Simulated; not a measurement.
# BeBSiH2OF at 2 levels of theory: results, times and hardware

BeBSiH2OF (SMILES F[B]1[Be][SiH2]O1) has 7 atoms, and is taken here as neutral and with spin multiplicity 1. A run at the r²SCAN-D4/def2-SVP level (79 basis functions) needed 1.3 s, on 2 threads of an Arm Neoverse V1.

Neighbour distances include: Si–O 1.68 Å, Be–Si 2.11 Å, B–F 1.34 Å, B–O 1.34 Å. Single points, run with an electronic-structure code. Each run used 2 threads of an Arm Neoverse V1.

| Method | Basis | Energy (hartree) | Wall time | Notes |
| --- | --- | --- | --- | --- |
| r²SCAN-D4 | def2-SVP (79 functions) | −505.00731 | 1.3 s | no search from other starts |
| HF | STO-3G (31 functions) | −497.50999 | 0.12 s |  |

No ratio is drawn from the two times, since the runs differ in settings.

The r²SCAN-D4/def2-SVP run was launched with `dft run input.yaml --threads 2 --pin off --max-ram 4350MiB --events-out events.jsonl --progress --plain --runs-dir runs`.

Each time is the wall time of a single run on a host shared with other jobs, which makes it rough. The program was a development build of December 2026, and later builds may differ in speed. Unless noted, its times include a search for a lower state from other starts. Results belong to these settings; their convergence is not shown here.
